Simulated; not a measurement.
# How long does r²SCAN take for C5H5BN2?

C5H5BN2 (SMILES N#CC1=C(N)C=CB1) has 13 atoms, and is taken here as neutral and with spin multiplicity 1. A run at the r²SCAN-D4/def2-SVP level (137 basis functions) finished in 2.5 s, on 2 threads of an Arm Neoverse V2. Every run below took under ten seconds.

Neighbour distances include: C–N 1.15 to 1.34 Å, C–C 1.33 to 1.48 Å, B–C 1.53 to 1.60 Å, N–H 1.01 Å. Single points, run with an electronic-structure code. Each run used 2 threads of an Arm Neoverse V2.

| Method | Basis | Energy (hartree) | HOMO–LUMO gap (eV) | Wall time | Notes |
| --- | --- | --- | --- | --- | --- |
| r²SCAN-D4 | def2-SVP (137 functions) | −327.41472 | 1.81 | 2.5 s | no search from other starts |
| HF | STO-3G (45 functions) | −321.71080 | – | 0.22 s |  |

No ratio is drawn from the two times, since the runs differ in settings.

The r²SCAN-D4/def2-SVP run was launched with `dft run input.yaml --threads 2 --pin off --max-ram 5220MiB --events-out events.jsonl --progress --plain --runs-dir runs`.

Times are wall-clock times, each measured once on a shared host, where other jobs can slow it. The program was a development build of December 2026, and later builds may differ in speed. Unless noted, its times include a search for a lower state from other starts. The results hold for the settings shown, and need not be converged.
